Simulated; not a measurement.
# AlSi3HCl at 2 levels of theory: results, times and hardware

AlSi3HCl has 6 atoms, and is taken here as neutral and with spin multiplicity 2. A run at the r²SCAN-D4/def2-SVP level (95 basis functions) took 12 s, on 2 threads of an Arm Neoverse V2. Every run below took under a minute.

Neighbour distances: Al–Cl 2.19 Å, Si–Si 2.27 Å, Al–Si 2.39 to 2.52 Å. No bond of normal length joins AlSi3Cl and H, which come within 1.97 Å. Single points, run with an electronic-structure code. Settings: unrestricted. Hardware for each run: 2 threads of an Arm Neoverse V2.

| Method | Basis | Energy (hartree) | Wall time | Notes |
| --- | --- | --- | --- | --- |
| r²SCAN-D4 | def2-SVP (95 functions) | −1570.97002 | 12 s | no search from other starts |
| HF | STO-3G (46 functions) | −1550.76506 | 4.8 s |  |

No cost ratio is given, since the runs differ in settings. ⟨S²⟩ of the unrestricted determinant reaches 0.98, against 0.75 for a pure spin state.

The r²SCAN-D4/def2-SVP run was launched with `dft run input.yaml --threads 2 --pin off --max-ram 4350MiB --events-out events.jsonl --progress --plain --runs-dir runs`.

Times are wall-clock times, each measured once on a host shared with other jobs, which makes it rough. The times of the program are those of a development build of December 2026. Unless noted, its times include a search for a lower state from other starts. Results belong to these settings; their convergence is not shown here.
